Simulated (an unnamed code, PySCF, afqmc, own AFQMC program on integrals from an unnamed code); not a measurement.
# Timings for NH: PBE and more

NH has 2 atoms, and is taken here with a charge of −1 and with spin multiplicity 4, which need not be its ground state. A run at the AFQMC/HF/aug-cc-pVTZ level (69 basis functions) finished in afqmc, on one NVIDIA H100 GPU and 2 threads of an AMD EPYC 7R13 (Zen 3), building on an earlier run.

Neighbour distances: N–H 1.04 Å. Single points, computed with the unnamed code.

| Method | Basis | Energy (hartree) | Correlation energy (hartree) | Wall time | Hardware | Notes |
| --- | --- | --- | --- | --- | --- | --- |
| BLYP | 6-31++G** (25 functions) | −55.17502 | – | 0.27 s | 1 thread, Arm Neoverse V2 | unrestricted |
| PBE | 6-31++G** (25 functions) | −55.12438 | – | 0.27 s | 1 thread, Arm Neoverse V2 | unrestricted |
| r²SCAN | 6-31++G** (25 functions) | −55.16157 | – | 0.66 s | 1 thread, Arm Neoverse V2 | unrestricted |
| HF | 6-31++G** (25 functions) | −54.92290 | – | 0.12 s | 1 thread, Arm Neoverse V2 | unrestricted |
| B3LYP | 6-31++G** (25 functions) | −55.19582 | – | 0.39 s | 1 thread, Arm Neoverse V2 | unrestricted |
| PBE0 | 6-31++G** (25 functions) | −55.13099 | – | 0.42 s | 1 thread, Arm Neoverse V2 | unrestricted |
| ωB97M-V | 6-31++G** (25 functions) | −55.16179 | – | 0.87 s | 1 thread, Arm Neoverse V2 | unrestricted |
| PBE-QIDH | 6-31++G** (25 functions) | −55.10874 | – | 0.54 s | 1 thread, Arm Neoverse V2 | 1 frozen orbital; unrestricted |
| MP2 | def2-SVPD (28 functions) | −54.92782 | −0.11998 | 0.18 s | 1 thread, Arm Neoverse V2 | 1 frozen orbital; unrestricted; scalar-relativistic; also forces |
| RPA@PBE | 6-31++G** (25 functions) | −55.12795 | −0.21243 | 0.90 s | 1 thread, Arm Neoverse V2 | 1 frozen orbital; unrestricted |
| MRCISD+Q(7,5) | 6-31G* (17 functions) | −54.86017 | – | 0.33 s | 1 thread, Arm Neoverse V2 | frozen core; restricted open-shell |
| CCSD(T) | 6-31++G** (25 functions) | −55.05506 | −0.13216 | 0.39 s | 1 thread, Arm Neoverse V2 | 1 frozen orbital; unrestricted |
| CCSD(T) | def2-QZVPPD (96 functions) | −55.08532 | −0.18085 | 2.9 s | 1 × NVIDIA H100 + 1 thread, AMD EPYC 7R13 (Zen 3) | 1 frozen orbital; unrestricted |
| CCSDT(Q) | 6-31++G** (25 functions) | −55.05558 | −0.13269 | 2.2 s | 1 thread, Arm Neoverse V2 | 1 frozen orbital; unrestricted |
| CCSDTQ | 6-31G (11 functions) | −54.79416 | −0.06559 | 36 s | 1 thread, Arm Neoverse V2 | 1 frozen orbital; unrestricted; also forces |
| full CI | 6-31++G** (25 functions) | −55.05552 | – | 26 s | 1 thread, Arm Neoverse V2 | 1 frozen orbital; restricted open-shell |

No ratio to PBE/6-31++G** is drawn for the higher levels, because of different hardware or settings or searches for a lower state. The highest filled level lies above zero in at least one run, where the extra charge is then held only by the finite basis. CCSDT(Q)/6-31++G** lies 0.52 millihartree below CCSD(T)/6-31++G**.

The geometry is the same as above. Single point, computed with afqmc (an in-house AFQMC program). Settings: aug-cc-pVTZ (69 functions); unrestricted; 7 correlated electrons; integrals made beforehand. AFQMC/HF (phaseless, with the HF trial state; statistical error 0.78 millihartree) result: energy −55.12079 hartree.

Neighbour distances: N–H 1.04 Å. Single points, run with PySCF 2.14.0 (with in-house routines). Settings: unrestricted. Hardware for each run: 1 thread of an Intel Xeon Platinum 8375C (Ice Lake).

| Method | Basis | Energy (hartree) | Correlation energy (hartree) | Notes |
| --- | --- | --- | --- | --- |
| HF | aug-cc-pVTZ (69 functions) | −54.95350 | – | density fitting |
| PBE0-D3(BJ) | ma-def2-TZVP (41 functions) | −55.12402 | – | density fitting |
| MP2 | aug-cc-pVTZ (69 functions) | −55.09654 | −0.14305 | 1 frozen orbital |
| CCSD(T) | aug-cc-pVTZ (69 functions) | −55.12069 | −0.16721 | 1 frozen orbital |

No ratio to HF/aug-cc-pVTZ is drawn for PBE0-D3(BJ)/ma-def2-TZVP, MP2/aug-cc-pVTZ or CCSD(T)/aug-cc-pVTZ, since the runs differ in settings. The highest filled level lies above zero in at least one run, where the extra charge is then held only by the finite basis. MP2/aug-cc-pVTZ gives 86 % of the correlation energy of CCSD(T)/aug-cc-pVTZ.

The AFQMC/HF/aug-cc-pVTZ run was launched with `afqmc ham --method phaseless --trial hf --walkers 1800 --populations 20 --least-time 40 --time-step 0.005 --steps-per-block 20 --equilibration-blocks 112 --max-blocks 4000 --target-error 0.0008 --factor-cut 1e-05 --start spin_pure --seed 8726 --taylor-order 6`.

Times are wall-clock times, each measured once on a shared host, where other jobs can slow it. Other jobs may have used the GPU too. The unnamed code was a development build of December 2026, and later builds may differ in speed. Unless noted, its times include a search for a lower state from other starts. The results hold for the settings shown, and need not be converged.
